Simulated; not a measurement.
# How long does HSE06 take for Al32CO50?

The system is a slab of composition Al32CO50. A run at the HSE06-D3(BJ) level (83 atoms, 1×1×1 k mesh) finished in 7.2 s, on one NVIDIA H100 GPU and 4 threads of an AMD EPYC 7R13 (Zen 3).

Cell: 83 atoms, edges of 9.518, 9.518 and 23.672 Å, angles of 90°, 90° and 120°. Single points, run with an electronic-structure code. Settings: a 1×1×1 k mesh; no spin polarisation. Each run used one NVIDIA H100 GPU and 4 threads of an AMD EPYC 7R13 (Zen 3).
- PBE (plane waves to 420 eV with PAW; also forces): 2.3 s; gap 0.50 eV, largest force 6.454 eV/Å
- PBEsol (plane waves to 420 eV with PAW; also forces): 2.0 s; gap 0.53 eV, largest force 6.703 eV/Å
- r²SCAN (plane waves to 500 eV with PAW; also forces): 4.1 s; gap 0.82 eV, largest force 7.257 eV/Å
- HSE06-D3(BJ) (plane waves to 420 eV with PAW): 7.2 s; gap 1.64 eV

No ratio to PBE is drawn for r²SCAN or HSE06-D3(BJ), since the runs differ in settings. From PBE to HSE06-D3(BJ) the gap goes from 0.50 to 1.64 eV. The forces show that the atoms are well away from equilibrium.

Each time is the wall time of a single run on a shared host, where other jobs can slow it. Other jobs may have used the GPU too. The program was a development build of December 2026, and later builds may differ in speed. Gaps lie between the cell's highest filled and lowest empty level on the k mesh. The 1×1×1 mesh is coarse, and a denser one would cost more. The results hold for the settings shown, and need not be converged.
